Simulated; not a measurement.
# How long does r²SCAN take for SnBi2O2?

The system is a crystal of composition SnBi2O2. A run at the r²SCAN level (5 atoms, 12×12×4 k mesh) took 40 s, on 1 thread of an Intel Xeon Platinum 8259CL (Cascade Lake). Every run below took under five minutes.

Cell: 5 atoms, space group P-3m1, edges of 3.353, 3.353 and 11.365 Å, angles of 90°, 90° and 120°, 22.13 Å³ per atom. Single points with forces and stress, run with an electronic-structure code. Settings: a 12×12×4 k mesh; no spin polarisation. Each one ran with 1 thread of an Intel Xeon Platinum 8259CL (Cascade Lake).
- PBE (plane waves to 420 eV with PAW; also bands on a path, DOS, Bader charges and populations): 2.2 min; no gap, pressure 0.0 GPa, largest force 0.001 eV/Å
- r²SCAN (plane waves to 500 eV with PAW): 40 s; no gap, pressure −3.1 GPa, largest force 0.458 eV/Å

No cost ratio is given, since the runs differ in settings.

The r²SCAN run was launched with `dft run input.yaml --threads 1 --pin off --max-ram 2560MiB --backend cpu --events-out ev --progress --plain --runs-dir out`.

Times are wall-clock times, each measured once on a shared host, where other jobs can slow it. The program was a development build of December 2026, and later builds may differ in speed. Results belong to these settings; their convergence is not shown here.
